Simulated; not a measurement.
# The cost of calculations on HgCdO2

The system is a crystal of composition HgCdO2. A run at the r²SCAN level (8 atoms, 8×8×8 k mesh) needed 59 s, on 2 threads of an Arm Neoverse V1.

Cell: 8 atoms, space group I-42d, edges of 6.303 Å, angles of 131.9°, 131.9° and 70.4°, 17.01 Å³ per atom. Single points with forces, stress and bands on a path, run with an electronic-structure code. Settings: an 8×8×8 k mesh; no spin polarisation. Each one ran with 2 threads of an Arm Neoverse V1.

| Method | Basis | Gap (eV) | Pressure (GPa) | Largest force (eV/Å) | Wall time |
| --- | --- | --- | --- | --- | --- |
| PBE | PAW, 420 eV | 0.02 | 3.8 | 0.016 | 27 s |
| r²SCAN | PAW, 500 eV | 0.02 | 0.0 | 0.002 | 59 s |

No ratio is drawn from the two times, since the runs differ in settings.

Starting cell: 8 atoms, space group I-42d, edges of 6.265 Å, angles of 131.7°, 131.7° and 70.8°, 16.81 Å³ per atom. Relaxation of cell and atoms, run with an electronic-structure code. Further output: fields on a grid. Settings: plane waves to 500 eV with PAW; a 6×6×6 k mesh; no spin polarisation. r²SCAN+rVV10 took 61 s on 2 threads of an AMD EPYC 7R13 (Zen 3). Result: relaxed volume 16.79 Å³/atom, gap 0.04 eV.

The r²SCAN run was launched with `dft run input.yaml --threads 2 --pin off --max-ram 3686MiB --backend cpu --events-out ev --progress --plain --runs-dir out`.

Each time is the wall time of a single run on a shared host, where other jobs can slow it. The program was a development build of December 2026, and later builds may differ in speed. Gaps are read on the k mesh, which can miss the band edges. Results belong to these settings; their convergence is not shown here.
